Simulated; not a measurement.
# MgSiP2 at 8 levels of theory: results, times and hardware

The system is a crystal of composition MgSiP2. A run at the G₀W₀@PBE level (8 atoms, 4×4×4 k mesh) took 38 s, on one NVIDIA H100 GPU and 2 threads of an AMD EPYC 7R13 (Zen 3). Every run below took under a minute.

Cell: 8 atoms, space group I-42d, edges of 6.469 Å, angles of 127.5°, 127.5° and 77.4°, 20.65 Å³ per atom. Single points, computed with an electronic-structure code. Settings: no spin polarisation.

| Method | Basis | k mesh | Gap (eV) | Pressure (GPa) | Largest force (eV/Å) | Wall time | Hardware | Notes |
| --- | --- | --- | --- | --- | --- | --- | --- | --- |
| PBE | PAW, 420 eV | 4×4×4 | 0.72 | 3.1 | 3.987 | 1.7 s | 2 threads, Intel Xeon Platinum 8488C (Sapphire Rapids) | also forces and stress |
| r²SCAN | PAW, 500 eV | 6×6×6 | 0.96 | 1.9 | 4.212 | 12 s | 2 threads, AMD EPYC 7R13 (Zen 3) | also forces, stress and bands on a path |
| HSE06 | PAW, 420 eV | 4×4×4 | 1.38 | 1.4 | 4.300 | 37 s | 1 × NVIDIA H100 + 2 threads, AMD EPYC 7R13 (Zen 3) | also forces, stress, bands on a path and fields on a grid |
| PBE0 | PAW, 420 eV | 4×4×4 | 2.04 | 1.2 | 4.326 | 38 s | 1 × NVIDIA H100 + 2 threads, AMD EPYC 7R13 (Zen 3) | also forces, stress and bands on a path |
| G₀W₀@HSE06 | PAW, 420 eV | 4×4×4 | 1.55 | – | – | 42 s | 1 × NVIDIA H100 + 2 threads, AMD EPYC 7R13 (Zen 3) | 375 empty bands; screening to 100 eV; contour deformation |
| G₀W₀@PBE | PAW, 420 eV | 4×4×4 | 1.34 | – | – | 38 s | 1 × NVIDIA H100 + 2 threads, AMD EPYC 7R13 (Zen 3) | 831 empty bands; screening to 170 eV; contour deformation |
| G₀W₀@PBEsol | PAW, 420 eV | 4×4×4 | 1.31 | – | – | 51 s | 1 × NVIDIA H100 + 2 threads, AMD EPYC 7R13 (Zen 3) | 831 empty bands; screening to 170 eV; contour deformation |

No ratio to PBE is drawn for the higher levels, since the runs differ in hardware and settings. From PBE to HSE06 the gap goes from 0.72 to 1.38 eV. The 1.55 eV of G₀W₀@HSE06 is a quasiparticle gap; its starting point has 1.38 eV. The forces show that the atoms are well away from equilibrium.

Starting cell: 8 atoms, space group I-42d, edges of 6.541 Å, angles of 127.8°, 127.8° and 76.9°, 21.19 Å³ per atom. Relaxations of cell and atoms, run with an electronic-structure code. Settings: a 6×6×6 k mesh; no spin polarisation. Hardware for each run: 2 threads of an AMD EPYC 7R13 (Zen 3).

| Method | Basis | Relaxed volume (Å³/atom) | Gap (eV) | Wall time |
| --- | --- | --- | --- | --- |
| PBEsol | PAW, 420 eV | 20.71 | 1.16 | 20 s |
| r²SCAN | PAW, 500 eV | 20.86 | 1.62 | 33 s |

No ratio is drawn from the two times, since the runs differ in settings.

The r²SCAN (relaxation) run was launched with `dft run input.yaml --threads 2 --pin off --max-ram 29491MiB --backend cpu --events-out ev --progress --plain --runs-dir out`.

Each time is the wall time of a single run on a shared host, where other jobs can slow it. Other jobs may have used the GPU too. The times of the program are those of a development build of December 2026. Gaps are read on the k mesh, which can miss the band edges. Results belong to these settings; their convergence is not shown here.
